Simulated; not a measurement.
# How long does CCSDT(Q) take for GaAsH3?

GaAsH3 has 5 atoms, and is taken here as neutral and with spin multiplicity 4, which need not be its ground state. A run at the CCSDT(Q)/cc-pVDZ level (69 basis functions) needed 1.9 min, on 1 thread of an Intel Xeon at 2.5 GHz. Every run below took under five minutes.

Neighbour distances: Ga–As 2.46 Å, As–H 1.52 to 1.53 Å, Ga–H 1.60 Å. Single points, computed with an electronic-structure code. Settings: cc-pVDZ (69 functions); unrestricted. Each one ran with 1 thread of an Intel Xeon at 2.5 GHz.

| Method | Energy (hartree) | Correlation energy (hartree) | Dipole (D) | Wall time | Notes |
| --- | --- | --- | --- | --- | --- |
| PBE | −4161.66763 | – | – | 5.0 s |  |
| r²SCAN | −4162.28114 | – | 2.95 | 8.5 s | also forces |
| HF | −4158.99016 | – | – | 12 s |  |
| B3LYP | −4162.39415 | – | – | 8.0 s |  |
| r²SCANh | −4162.26565 | – | – | 12 s |  |
| ωB97M-V | −4162.05322 | – | 3.16 | 30 s | also forces |
| PBE-QIDH | −4160.98936 | – | – | 13 s | 28 frozen orbitals |
| RPA@PBE | −4159.26792 | −0.32083 | – | 6.5 s | 28 frozen orbitals |
| CCSD(T) | −4159.17864 | −0.18848 | – | 27 s | 28 frozen orbitals; also forces |
| CCSDT(Q) | −4159.18017 | −0.19000 | – | 1.9 min | 28 frozen orbitals |

No ratio to PBE is drawn for the higher levels, because of different settings or searches for a lower state. CCSDT(Q) lies 1.53 millihartree below CCSD(T).

The CCSDT(Q) run was launched with `dft run in.yaml --threads 1 --pin off --events-out ev --progress --plain --max-ram 2393MiB`.

Times are wall-clock times, each measured once on a host shared with other jobs, which makes it rough. The program was a development build of December 2026, and later builds may differ in speed. Unless noted, its times include a search for a lower state from other starts. Results belong to these settings; their convergence is not shown here.
